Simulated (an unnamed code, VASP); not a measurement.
How long does r²SCAN take for Sr3Y?

The system is a crystal of composition Sr3Y. A relaxation of cell and atoms at the r²SCAN level (8 atoms, 6×6×6 k mesh) needed 3.6 min in the unnamed code, on 1 thread of an Intel Xeon 6975P-C (Granite Rapids).

Starting cell: 8 atoms, space group P6_3/mmc, edges of 8.160, 8.160 and 6.700 Å, angles of 90°, 90° and 120°, 48.30 Å³ per atom. Relaxation of cell and atoms, computed with the unnamed code. Settings: plane waves to 500 eV with PAW; a 6×6×6 k mesh; no spin polarisation. r²SCAN took 3.6 min on 1 thread of an Intel Xeon 6975P-C (Granite Rapids). Result: relaxed volume 48.55 Å³/atom, no gap.

Starting cell: 8 atoms, space group P6_3/mmc, edges of 6.405, 6.405 and 11.224 Å, angles of 90°, 90° and 120°, 49.84 Å³ per atom. Relaxation of cell and atoms, computed with VASP 6.6.1. Settings: plane waves to 500 eV with PAW (Sr_sv, Y_sv); a 6×6×4 k mesh; no spin polarisation; PBE. Result: relaxed volume 50.54 Å³/atom, no gap.

The r²SCAN run was launched with:
    dft run input.yaml --threads 1 --pin off --max-ram 2560MiB --backend cpu --events-out ev --progress --plain --runs-dir out

Times are wall-clock times, each measured once on a host shared with other jobs, which makes it rough. The unnamed code was a development build of December 2026, and later builds may differ in speed. Results belong to these settings; their convergence is not shown here.
